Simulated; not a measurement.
# How long does RPA@PBE take for C6H14Zn?

C6H14Zn has 21 atoms, and is taken here as neutral and with spin multiplicity 1. A run at the RPA@PBE/def2-TZVP level (318 basis functions) needed 15 s, on 4 threads of an Arm Neoverse V2, building on an earlier run. Every run below took under a minute.

Neighbour distances: Zn–C 1.95 Å, C–C 1.53 Å, C–H 1.10 to 1.11 Å. Single points, computed with an electronic-structure code. Settings: def2-TZVP (318 functions); no search from other starts; started from an earlier run. Each run used 4 threads of an Arm Neoverse V2.

| Method | Energy (hartree) | Correlation energy (hartree) | HOMO–LUMO gap (eV) | Wall time | Notes |
| --- | --- | --- | --- | --- | --- |
| PBE-D4 | −2015.93655 | – | 4.71 | 5.5 s | also forces |
| r²SCAN-D4 | −2016.36865 | – | 5.24 | 10 s |  |
| B3LYP-D4 | −2016.62203 | – | 6.07 | 8.5 s |  |
| PBE0-D4 | −2015.99808 | – | 6.54 | 11 s |  |
| r²SCAN0-D4 | −2016.31225 | – | 6.88 | 14 s |  |
| MP2 | −2014.67657 | −1.46331 | – | 9.0 s | 15 frozen orbitals |
| RPA@PBE | −2015.39975 | −2.27866 | – | 15 s | 15 frozen orbitals |

No ratio to PBE-D4 is drawn for the higher levels, since the runs differ in settings.

The RPA@PBE run was launched with `dft run in.yaml --threads 4 --pin off --events-out ev --progress --plain --max-ram 4787MiB`.

Each time is the wall time of a single run on a host shared with other jobs, which makes it rough. The times of the program are those of a development build of December 2026. The results hold for the settings shown, and need not be converged.
